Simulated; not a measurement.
# The cost of calculations on ZnSeO3

The system is a periodic cell of composition ZnSeO3. A run at the r²SCAN level (5 atoms, 6×6×6 k mesh) took 4.2 min, on 1 thread of an Intel Xeon at 2.5 GHz (Skylake/Cascade Lake), building on an earlier run. Every run below took under ten minutes.

Cell: 5 atoms, edges of 3.705, 4.779 and 4.805 Å, angles of 75°, 82.4° and 82.7°, 16.21 Å³ per atom. Single points, run with an electronic-structure code. Settings: a 6×6×6 k mesh; no spin polarisation. Each one ran with 1 thread of an Intel Xeon at 2.5 GHz (Skylake/Cascade Lake).
- PBE (plane waves to 420 eV with PAW; started from an earlier run; also analysis of states): 46 s; gap 3.68 eV
- PBEsol (plane waves to 420 eV with PAW; also forces, stress, bands on a path, DOS, Bader charges, populations and fields on a grid): 6.2 min; gap 3.59 eV, pressure −3.6 GPa, largest force 0.350 eV/Å
- r²SCAN (plane waves to 500 eV with PAW; started from an earlier run; also bands on a path): 4.2 min; gap 4.23 eV

No ratio to PBE is drawn for r²SCAN, since the runs differ in settings.

The r²SCAN run was launched with `dft run input.yaml --threads 1 --pin off --max-ram 2560MiB --backend cpu --events-out ev --progress --plain --runs-dir out`.

Times are wall-clock times, each measured once on a shared host, where other jobs can slow it. The times of the program are those of a development build of December 2026. Gaps are read on the k mesh, which can miss the band edges. The results hold for the settings shown, and need not be converged.
